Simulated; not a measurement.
How long does CCSD(T) take for C3H8GaGeN?

C3H8GaGeN (SMILES [CH3][Ga]([C]#N)[CH2][GeH3]) has 14 atoms, and is taken here as neutral and with spin multiplicity 1. A run at the CCSD(T)/def2-SVP level (160 basis functions) took 2.3 min, on 2 threads of an Intel Xeon at 2.5 GHz (Skylake/Cascade Lake).

Neighbour distances include: Ge–C 1.96 Å, Ga–C 1.95 to 1.96 Å, C–N 1.16 Å, Ge–H 1.54 Å. Single points, run with an electronic-structure code. Hardware for each run: 2 threads of an Intel Xeon at 2.5 GHz (Skylake/Cascade Lake).

Method   Basis                       Energy (hartree)  Correlation energy (hartree)  Wall time  Notes
MP2      def2-TZVPP (332 functions)  −4172.58099       −1.18080                      43 s       22 frozen orbitals
CCSD(T)  def2-SVP (160 functions)    −4171.77334       −1.08334                      2.3 min    22 frozen orbitals

No ratio is drawn from the two times, since the runs differ in settings.

Another geometry was used too. Neighbour distances include: Ge–C 1.97 Å, Ga–C 2.01 to 2.03 Å, C–N 1.15 Å, Ge–H 1.50 Å. Single point, run with an electronic-structure code. Settings: def2-SVP (160 functions); no search from other starts. r²SCAN-D4 took 5.7 s on 2 threads of an Intel Xeon at 2.5 GHz (Skylake/Cascade Lake). Result: energy −4174.97283 hartree, HOMO–LUMO gap 4.73 eV.

The CCSD(T)/def2-SVP run was launched with:
    dft run input.yaml --threads 2 --pin off --max-ram 5220MiB --events-out events.jsonl --progress --plain --runs-dir runs

Each time is the wall time of a single run on a shared host, where other jobs can slow it. The program was a development build of December 2026, and later builds may differ in speed. Unless noted, its times include a search for a lower state from other starts. The results hold for the settings shown, and need not be converged.
